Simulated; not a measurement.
The cost of calculations on B7N7

B7N7 has 14 atoms, and is taken here as neutral and with spin multiplicity 3, which need not be its ground state. A run at the PBE0-D4/def2-TZVP level (434 basis functions) took 5.9 min, on 4 threads of an Intel Xeon Platinum 8488C (Sapphire Rapids). Every run below took under ten minutes.

Neighbour distances: B–N 1.33 Å. Single points, run with an electronic-structure code. Settings: def2-TZVP (434 functions); unrestricted; no search from other starts. Hardware for each run: 4 threads of an Intel Xeon Platinum 8488C (Sapphire Rapids).

Method     Energy (hartree)  Wall time  Notes
PBE-D4     −556.97725        93 s       started from an earlier run
r²SCAN-D4  −557.35122        3.4 min    started from an earlier run
PBE0-D4    −556.97201        5.9 min

No ratio to PBE-D4 is drawn for r²SCAN-D4 or PBE0-D4, because of different settings or a start from an earlier run.

The PBE0-D4 run was launched with:
    dft run in.yaml --threads 4 --pin off --events-out ev --progress --plain --max-ram 6963MiB

Each time is the wall time of a single run on a shared host, where other jobs can slow it. The program was a development build of December 2026, and later builds may differ in speed. The results hold for the settings shown, and need not be converged.
